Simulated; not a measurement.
# Timings for B4As5H16: PBE, MP2 and more

B4As5H16 has 25 atoms, and is taken here with a charge of +1 and with spin multiplicity 1. A run at the MP2/def2-SVP level (296 basis functions) needed 27 s, on 4 threads of an Arm Neoverse V1, building on an earlier run.

Neighbour distances: B–As 2.05 to 2.07 Å, As–H 1.50 to 1.51 Å, B–H 1.21 Å. Single points, run with an electronic-structure code. Settings: no search from other starts. Each one ran with 4 threads of an Arm Neoverse V1.

| Method | Basis | Energy (hartree) | Correlation energy (hartree) | HOMO–LUMO gap (eV) | Wall time | Notes |
| --- | --- | --- | --- | --- | --- | --- |
| PBE-D4 | def2-SVP (296 functions) | −11284.92427 | – | 5.26 | 10 s | started from an earlier run |
| r²SCAN-D4 | def2-TZVP (460 functions) | −11288.15221 | – | 5.69 | 39 s | started from an earlier run |
| HF | 6-31G (203 functions) | −11276.98053 | – | 13.36 | 8.5 s |  |
| B3LYP-D4 | 6-31G (203 functions) | −11286.65174 | – | 7.14 | 13 s |  |
| PBE0-D4 | def2-SVP (296 functions) | −11285.30828 | – | 7.21 | 22 s | started from an earlier run |
| MP2 | def2-SVP (296 functions) | −11279.01091 | −1.62136 | – | 27 s | 49 frozen orbitals; started from an earlier run |

On like hardware and at like settings, B3LYP-D4/6-31G took about 1.5 times as long as HF/6-31G. No ratio to HF/6-31G is drawn for PBE0-D4/def2-SVP or MP2/def2-SVP, since the runs differ in settings.

The MP2/def2-SVP run was launched with `dft run in.yaml --threads 4 --pin off --events-out ev --progress --plain --max-ram 6963MiB`.

Times are wall-clock times, each measured once on a shared host, where other jobs can slow it. The program was a development build of December 2026, and later builds may differ in speed. Results belong to these settings; their convergence is not shown here.
